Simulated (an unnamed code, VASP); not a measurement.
# Timings for Au31: r²SCAN

The system is a supercell of composition Au31. A relaxation of the atoms at the r²SCAN level (31 atoms, 6×6×6 k mesh) finished in 2.5 min in the unnamed code, on 8 threads of an Intel Xeon 6975P-C (Granite Rapids).

Starting cell: 31 atoms, edges of 8.248 Å, angles of 90°, 18.10 Å³ per atom. Relaxation of the atoms, computed with the unnamed code. Settings: plane waves to 500 eV with PAW (an earlier set); a 6×6×6 k mesh; no spin polarisation. r²SCAN took 2.5 min on 8 threads of an Intel Xeon 6975P-C (Granite Rapids). Result: no gap.

Another structure of this composition, at the start: 31 atoms, edges of 8.316 Å, angles of 90°, 18.55 Å³ per atom. Relaxation of the atoms, computed with VASP 6.6.1. Settings: plane waves to 320 eV with PAW (Au); a 5×5×5 k mesh; no spin polarisation; PBE with 1 MPI rank on an Intel Xeon Platinum 8175M (Skylake). Result: no gap.

The r²SCAN run was launched with `dft run input.yaml --threads 8 --pin off --max-ram 16384MiB --backend cpu --events-out ev --progress --plain --runs-dir out`.

Each time is the wall time of a single run on a host shared with other jobs, which makes it rough. The times of the unnamed code are those of a development build of December 2026. The results hold for the settings shown, and need not be converged.
